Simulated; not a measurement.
# C2H11AlGeSi at 3 levels of theory: results, times and hardware

C2H11AlGeSi (SMILES [CH3][Al]([GeH3])[CH2][SiH3]) has 16 atoms, and is taken here as neutral and with spin multiplicity 1. A run at the CCSD(T)/def2-SVP level (151 basis functions) needed 66 s, on 2 threads of an Intel Xeon at 2.5 GHz (Skylake/Cascade Lake). Every run below took under five minutes.

Neighbour distances include: Al–Ge 2.48 Å, Si–C 1.88 Å, Al–C 1.96 Å, Ge–H 1.54 to 1.55 Å. Single points, computed with an electronic-structure code. Each run used 2 threads of an Intel Xeon at 2.5 GHz (Skylake/Cascade Lake).

| Method | Basis | Energy (hartree) | Correlation energy (hartree) | Wall time | Notes |
| --- | --- | --- | --- | --- | --- |
| MP2 | def2-TZVPP (348 functions) | −2689.24804 | −0.83029 | 41 s | 21 frozen orbitals |
| CCSD(T) | def2-SVP (151 functions) | −2688.66673 | −0.78799 | 66 s | 21 frozen orbitals |

No cost ratio is given, since the runs differ in settings.

Another geometry was used too. Neighbour distances include: Al–Ge 2.45 Å, Si–C 1.91 Å, Al–C 1.99 Å, Ge–H 1.51 to 1.52 Å. Single point, run with an electronic-structure code. Settings: def2-SVP (151 functions); no search from other starts. r²SCAN-D4 took 6.6 s on 2 threads of an Intel Xeon at 2.5 GHz (Skylake/Cascade Lake). Result: energy −2691.15942 hartree, HOMO–LUMO gap 4.47 eV.

The CCSD(T)/def2-SVP run was launched with `dft run input.yaml --threads 2 --pin off --max-ram 5220MiB --events-out events.jsonl --progress --plain --runs-dir runs`.

Each time is the wall time of a single run on a host shared with other jobs, which makes it rough. The times of the program are those of a development build of December 2026. Unless noted, its times include a search for a lower state from other starts. The results hold for the settings shown, and need not be converged.
